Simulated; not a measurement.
# The cost of calculations on C2HGeSi

C2HGeSi (SMILES [C]1[C][GeH][Si]1) has 5 atoms, and is taken here as neutral and with spin multiplicity 2. A run at the r²SCAN-D4/def2-SVP level (83 basis functions) needed 2.8 s, on 1 thread of an Intel Xeon 6975P-C (Granite Rapids). Every run below took under ten seconds.

Neighbour distances include: Ge–Si 2.69 Å, Ge–C 2.14 Å, Si–C 1.82 Å, C–C 1.27 Å. Single points, run with an electronic-structure code. Settings: unrestricted. Each run used 1 thread of an Intel Xeon 6975P-C (Granite Rapids).

| Method | Basis | Energy (hartree) | Wall time | Notes |
| --- | --- | --- | --- | --- |
| r²SCAN-D4 | def2-SVP (83 functions) | −2442.62884 | 2.8 s | no search from other starts |
| HF | STO-3G (38 functions) | −2412.49708 | 1.4 s |  |

No cost ratio is given, since the runs differ in settings. ⟨S²⟩ of the unrestricted determinant reaches 1.27, against 0.75 for a pure spin state.

The r²SCAN-D4/def2-SVP run was launched with `dft run input.yaml --threads 1 --pin off --max-ram 2610MiB --events-out events.jsonl --progress --plain --runs-dir runs`.

Times are wall-clock times, each measured once on a host shared with other jobs, which makes it rough. The program was a development build of December 2026, and later builds may differ in speed. Unless noted, its times include a search for a lower state from other starts. The results hold for the settings shown, and need not be converged.
